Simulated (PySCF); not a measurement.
[The picture that belongs here is missing.]

This is the computed harmonic infrared spectrum of doublet TcO2, Lorentzian lines of 12 cm⁻¹ full width. These are results of UPBE0/[Tc def2-TZVP with ECP28, O def2-TZVP], scalar-relativistic core potentials, density fitting, no spin–orbit coupling, PySCF, not measurements.

**Question.** Which bands make it up, and how are they assigned?

**Answer.** In C2v symmetry, counting bands above 1 % of the strongest: 229 cm⁻¹ (a1, bend, 52 km/mol); 978 cm⁻¹ (b2, stretch, 477 km/mol); 1037 cm⁻¹ (a1, stretch, 16 km/mol). Bands closer than the line width merge.

Other spin states or occupations of the open shell can lie lower.

Run time: the PySCF run behind this (3 atoms in its input) needed 18 s of wall time on 4 threads (processor not recorded).
